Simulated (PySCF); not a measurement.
Timings for C7H10B2: CAM-B3LYP and PBE0

C7H10B2 (SMILES BC(B)c1ccccc1) has 19 atoms, and is taken here as neutral and with spin multiplicity 1. An NMR calculation at the PBE0/pcSseg-1 level (203 basis functions) took 1.8 min in PySCF, on 1 thread of an Intel Xeon at 2.5 GHz. Every run below took under five minutes.

Neighbour distances: C–C 1.38 to 1.50 Å, B–C 1.57 Å, C–H 1.08 to 1.10 Å, B–H 1.17 Å. NMR calculation with field gradients and a triplet excitation, run with PySCF 2.14.0 (with in-house routines). Settings: pcSseg-1 (203 functions); density fitting. PBE0 took 1.8 min on 1 thread of an Intel Xeon at 2.5 GHz. Result: mean C shielding 57.0 ppm, mean H shielding 24.16 ppm, HOMO–LUMO gap 4.53 eV.

Another geometry was used too. Neighbour distances: C–C 1.39 to 1.50 Å, B–C 1.56 Å, C–H 1.09 to 1.12 Å, B–H 1.21 Å. TDDFT calculation with polarisability, computed with PySCF 2.14.0 (with in-house routines). Settings: def2-SVPD (260 functions); density fitting; continuum solvent, benzene. CAM-B3LYP (6 singlets) took 2.0 min on 1 thread of an Arm Neoverse N1. Result: lowest singlet excitation 4.34 eV, HOMO–LUMO gap 7.16 eV.

Times are wall-clock times, each measured once on a shared host, where other jobs can slow it. Results belong to these settings; their convergence is not shown here.
